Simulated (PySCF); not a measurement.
# The cost of calculations on Si2P2H8

Si2P2H8 (SMILES [SiH3]P[SiH2]P) has 12 atoms, and is taken here as neutral and with spin multiplicity 1. A run at the B2PLYP/3-21G level (68 basis functions) took 41 s in PySCF, on 1 thread of an Intel Xeon at 2.5 GHz (Skylake/Cascade Lake). Every run below took under ten minutes.

Neighbour distances: Si–P 2.23 to 2.24 Å, P–H 1.38 Å, Si–H 1.46 to 1.47 Å. Single points, computed with PySCF 2.14.0. Each run used 1 thread of an Intel Xeon at 2.5 GHz (Skylake/Cascade Lake).

| Method | Basis | Energy (hartree) | HOMO–LUMO gap (eV) | Dipole (D) | Wall time | Notes |
| --- | --- | --- | --- | --- | --- | --- |
| r²SCAN | 6-311+G** (168 functions) | −1266.41692 | 5.67 | 0.73 | 5.5 min | also forces |
| HF | def2-SVP (112 functions) | −1263.60639 | 13.24 | 0.78 | 36 s | also forces |
| B3LYP | 6-31G* (92 functions) | −1266.50644 | 6.76 | 0.79 | 2.2 min | Cartesian functions; also forces |
| PBE0 | def2-SVP (112 functions) | −1265.59535 | 7.28 | 0.65 | 2.4 min | also forces |
| B2PLYP | 3-21G (68 functions) | −1259.26923 | – | – | 41 s | 20 frozen orbitals |

No ratio to r²SCAN/6-311+G** is drawn for B3LYP/6-31G*, PBE0/def2-SVP or B2PLYP/3-21G, since the runs differ in settings.

The B2PLYP/3-21G run was launched with `OMP_NUM_THREADS=1 python run.py`.

Each time is the wall time of a single run on a shared host, where other jobs can slow it. Results belong to these settings; their convergence is not shown here.
